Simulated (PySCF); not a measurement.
# C3H10AsGa at 3 levels of theory: results, times and hardware

C3H10AsGa (SMILES C=CC[AsH2+][GaH3-]) has 15 atoms, and is taken here as neutral and with spin multiplicity 1. An NMR calculation at the PBE0/pcSseg-1 level (183 basis functions) needed 27 s in PySCF, on 1 thread of an Arm Neoverse V1. Every run below took under a minute.

Neighbour distances include: Ga–As 2.67 Å, C–As 1.98 Å, C–C 1.32 to 1.49 Å, As–H 1.49 to 1.50 Å. NMR calculations, computed with PySCF 2.14.0 (with in-house routines). Settings: density fitting.

| Method | Basis | Mean C shielding (ppm) | Mean H shielding (ppm) | HOMO–LUMO gap (eV) | Wall time | Hardware | Notes |
| --- | --- | --- | --- | --- | --- | --- | --- |
| BP86 | pcSseg-0 (97 functions) | 90.9 | 28.33 | 5.02 | 15 s | 1 thread, Arm Neoverse V1 |  |
| PBE0 | pcSseg-1 (183 functions) | 87.5 | 27.16 | 6.76 | 27 s | 1 thread, Arm Neoverse V1 | also field gradients |
| mPW1PW91 | pcSseg-1 (183 functions) | 86.8 | 27.22 | 6.77 | 30 s | 1 thread, Intel Xeon at 2.6 GHz | also field gradients |

No ratio to BP86/pcSseg-0 is drawn for PBE0/pcSseg-1 or mPW1PW91/pcSseg-1, since the runs differ in hardware or settings.

Times are wall-clock times, each measured once on a shared host, where other jobs can slow it. Results belong to these settings; their convergence is not shown here.
